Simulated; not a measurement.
Timings for Sb2Se3: PBE, HSE06 and more

The system is a crystal of composition Sb2Se3. A run at the HSE06 level (5 atoms, 4×4×4 k mesh) needed 3.1 min, on 4 threads of an Intel Xeon at 2.7 GHz. Every run below took under five minutes.

Cell: 5 atoms, space group R-3m, edges of 9.939 Å, angles of 23.4°, 27.14 Å³ per atom. Single points with forces, stress and bands on a path, run with an electronic-structure code. Settings: no spin polarisation.

Method  Basis        k mesh  Gap (eV)  Pressure (GPa)  Largest force (eV/Å)  Wall time  Hardware                                                Notes
PBE     PAW, 420 eV  8×8×8   none      2.1             0.167                 8.3 s      4 threads, Intel Xeon at 2.7 GHz
r²SCAN  PAW, 500 eV  8×8×8   0.17      1.0             0.037                 13 s       4 threads, Intel Xeon at 2.7 GHz
HSE06   PAW, 420 eV  4×4×4   0.30      −0.1            0.301                 3.1 min    4 threads, Intel Xeon at 2.7 GHz
HSE06   PAW, 420 eV  4×4×4   0.30      −0.1            0.301                 41 s       1 × NVIDIA H100 + 2 threads, AMD EPYC 7R13 (Zen 3)
PBE0    PAW, 420 eV  4×4×4   0.78      −0.1            0.328                 2.3 min    4 threads, Intel Xeon Platinum 8488C (Sapphire Rapids)  also fields on a grid

No ratio to PBE is drawn for the higher levels, since the runs differ in hardware or settings.

Starting cell: 5 atoms, space group R-3m, edges of 9.638 Å, angles of 24.1°, 26.25 Å³ per atom. Relaxations of cell and atoms, computed with an electronic-structure code. Further output: fields on a grid. Settings: a 6×6×6 k mesh; no spin polarisation. Each run used 2 threads of an AMD EPYC 7R13 (Zen 3).

Method        Basis        Relaxed volume (Å³/atom)  Gap (eV)  Wall time
PBE-D4        PAW, 420 eV  26.22                     0.25      18 s
r²SCAN+rVV10  PAW, 500 eV  27.14                     0.15      1.7 min

No cost ratio is given, since the runs differ in settings.

The HSE06 (CPU) run was launched with:
    dft run input.yaml --threads 4 --pin off --max-ram 4608MiB --backend cpu --events-out ev --progress --plain --runs-dir out

Times are wall-clock times, each measured once on a host shared with other jobs, which makes it rough. Other jobs may have used the GPU too. The program was a development build of December 2026, and later builds may differ in speed. Gaps are read on the k mesh, which can miss the band edges. Results belong to these settings; their convergence is not shown here.
